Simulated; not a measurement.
Timings for C9H10O3Ru: PBE, PBE0 and more

C9H10O3Ru has 23 atoms, and is taken here with a charge of +1 and with spin multiplicity 2. A run at the PBE0-D4/def2-SVP level (249 basis functions) finished in 21 s, on 4 threads of an Arm Neoverse V1.

Neighbour distances: Ru–C 1.91 to 2.22 Å, C–O 1.16 Å, C–C 1.44 to 1.51 Å, C–H 1.10 to 1.11 Å. Single points, computed with an electronic-structure code. Settings: def2-SVP (249 functions); unrestricted; no search from other starts; core potential. Each run used 4 threads of an Arm Neoverse V1.

Method     Energy (hartree)  Wall time  Notes
PBE-D4     −668.33131        11 s       started from an earlier run
r²SCAN-D4  −668.67575        25 s       started from an earlier run
PBE0-D4    −668.27913        21 s

No ratio to PBE-D4 is drawn for r²SCAN-D4 or PBE0-D4, because of different settings or a start from an earlier run.

The PBE0-D4 run was launched with:
    dft run in.yaml --threads 4 --pin off --events-out ev --progress --plain --max-ram 6963MiB

Times are wall-clock times, each measured once on a host shared with other jobs, which makes it rough. The program was a development build of December 2026, and later builds may differ in speed. Results belong to these settings; their convergence is not shown here.
